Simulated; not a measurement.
# The cost of calculations on CH6AlClSSi

CH6AlClSSi (SMILES [SiH3][CH](Cl)[AlH][SH]) has 11 atoms, and is taken here as neutral and with spin multiplicity 1. A geometry optimisation at the PBE0-D4/STO-3G level (47 basis functions) took 77 s, on 1 thread of an Arm Neoverse V1. Every run below took under five minutes.

Neighbour distances at the start include: Al–S 2.30 Å, C–Cl 1.76 Å, Si–C 1.81 Å, Al–C 2.03 Å. Geometry optimisations, computed with an electronic-structure code.

| Method | Basis | Energy (hartree) | Dipole (D) | Wall time | Hardware | Notes |
| --- | --- | --- | --- | --- | --- | --- |
| PBE-D4 | def2-SVP (116 functions) | −1430.89566 | 2.17 | 25 s | 4 threads, Intel Xeon Platinum 8375C (Ice Lake) |  |
| PBE0-D4 | STO-3G (47 functions) | −1415.38748 | 2.44 | 77 s | 1 thread, Arm Neoverse V1 | unrestricted |

No ratio is drawn from the two times, since the runs differ in hardware and settings.

The PBE0-D4/STO-3G run was launched with `dft run input.yaml --threads 1 --pin off --max-ram 2048MiB --backend cpu --events-out ev --progress --plain --runs-dir out`.

Each time is the wall time of a single run on a shared host, where other jobs can slow it. The program was a development build of December 2026, and later builds may differ in speed. Unless noted, its times include a search for a lower state from other starts. Results belong to these settings; their convergence is not shown here.
